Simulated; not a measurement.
How long does r²SCAN take for SnSiH2SF?

SnSiH2SF (SMILES [F][Sn]=[S]=[SiH2]) has 6 atoms, and is taken here as neutral and with spin multiplicity 2. A run at the r²SCAN-D4/def2-SVP level (86 basis functions) finished in 3.3 s, on 2 threads of an Arm Neoverse V1. Every run below took under ten seconds.

Neighbour distances: Sn–S 2.45 Å, Sn–F 2.08 Å, Si–S 2.16 Å, Si–H 1.46 Å. Single points, run with an electronic-structure code. Settings: unrestricted. Hardware for each run: 2 threads of an Arm Neoverse V1.

Method     Basis                    Energy (hartree)  Wall time  Notes
r²SCAN-D4  def2-SVP (86 functions)  −1002.76582       3.3 s      no search from other starts; core potential
HF         STO-3G (52 functions)    −6741.24230       3.9 s

No cost ratio is given, since the runs differ in settings.

The r²SCAN-D4/def2-SVP run was launched with:
    dft run input.yaml --threads 2 --pin off --max-ram 4350MiB --events-out events.jsonl --progress --plain --runs-dir runs

Each time is the wall time of a single run on a shared host, where other jobs can slow it. The program was a development build of December 2026, and later builds may differ in speed. Unless noted, its times include a search for a lower state from other starts. Results belong to these settings; their convergence is not shown here.
